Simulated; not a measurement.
How long does r²SCAN take for BeFeO3?

The system is a crystal of composition BeFeO3. A run at the r²SCAN level (10 atoms, 4×12×8 k mesh) needed 79 s, on 1 thread of an Arm Neoverse V1.

Cell: 10 atoms, space group Pmma, edges of 9.094, 2.664 and 4.783 Å, angles of 90°, 11.59 Å³ per atom. Single points with forces and stress, run with an electronic-structure code. Settings: a 4×12×8 k mesh; no spin polarisation. Hardware for each run: 1 thread of an Arm Neoverse V1.

Method  Basis        Gap (eV)  Pressure (GPa)  Largest force (eV/Å)  Wall time  Notes
PBE     PAW, 420 eV  none      0.0             0.002                 3.6 min    also bands on a path, DOS, Bader charges and populations
r²SCAN  PAW, 500 eV  none      −4.3            0.704                 79 s

No cost ratio is given, since the runs differ in settings.

The r²SCAN run was launched with:
    dft run input.yaml --threads 1 --pin off --max-ram 2560MiB --backend cpu --events-out ev --progress --plain --runs-dir out

Times are wall-clock times, each measured once on a shared host, where other jobs can slow it. The program was a development build of December 2026, and later builds may differ in speed. The results hold for the settings shown, and need not be converged.
